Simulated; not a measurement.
# How long does CCSD(T) take for C3H11MoN3O?

C3H11MoN3O (SMILES C[N]=[Mo]([NH2])(=[O])[N](C)C) has 19 atoms, and is taken here as neutral and with spin multiplicity 1. A run at the CCSD(T)/def2-TZVPP level (427 basis functions) finished in 50 s, on one NVIDIA H100 GPU and 4 threads of an AMD EPYC 7R13 (Zen 3). Every run below took under a minute.

Neighbour distances include: Mo–O 1.69 Å, Mo–N 1.74 to 1.95 Å, C–N 1.42 to 1.44 Å, N–H 1.01 Å. Single points, run with an electronic-structure code. Settings: core potential. Hardware for each run: one NVIDIA H100 GPU and 4 threads of an AMD EPYC 7R13 (Zen 3).

| Method | Basis | Energy (hartree) | Correlation energy (hartree) | HOMO–LUMO gap (eV) | Dipole (D) | Wall time | Notes |
| --- | --- | --- | --- | --- | --- | --- | --- |
| LDA | def2-TZVPP (427 functions) | −425.79990 | – | 3.40 | – | 4.5 s |  |
| revPBE-D4 | def2-TZVPP (427 functions) | −428.91483 | – | 3.44 | – | 6.5 s |  |
| B97M-V | def2-TZVPP (427 functions) | −428.85555 | – | 3.87 | – | 8.0 s |  |
| r²SCAN-D4 | def2-TZVPP (427 functions) | −428.74939 | – | 3.75 | 2.56 | 6.0 s | also forces |
| HSE06-D4 | def2-TZVPP (427 functions) | −428.45098 | – | 4.68 | – | 8.0 s |  |
| PBE0-D4 | def2-TZVPP (427 functions) | −428.47113 | – | 5.45 | – | 5.5 s |  |
| r²SCANh-D4 | def2-TZVPP (427 functions) | −428.69643 | – | 4.51 | – | 4.7 s |  |
| B2PLYP | def2-TZVPP (427 functions) | −428.53204 | – | – | – | 7.0 s | 7 frozen orbitals |
| MP2 | def2-QZVPP (810 functions) | −428.11424 | −2.18031 | – | – | 10 s | 7 frozen orbitals |
| RPA@PBE | def2-TZVPP (427 functions) | −428.84192 | −3.04232 | – | – | 5.5 s | 7 frozen orbitals |
| CCSD(T) | def2-TZVPP (427 functions) | −428.01637 | −2.10471 | – | – | 50 s | 7 frozen orbitals |

No ratio to LDA/def2-TZVPP is drawn for the higher levels, because of different settings or a GPU on a shared host.

The CCSD(T)/def2-TZVPP run was launched with `dft run in.yaml --threads 4 --pin off --events-out ev --progress --plain --max-ram 66560MiB --backend cuda --devices 0, --max-vram 37GiB`.

Times are wall-clock times, each measured once on a host shared with other jobs, which makes it rough. Other jobs may have used the GPU too. The program was a development build of December 2026, and later builds may differ in speed. Unless noted, its times include a search for a lower state from other starts. The results hold for the settings shown, and need not be converged.
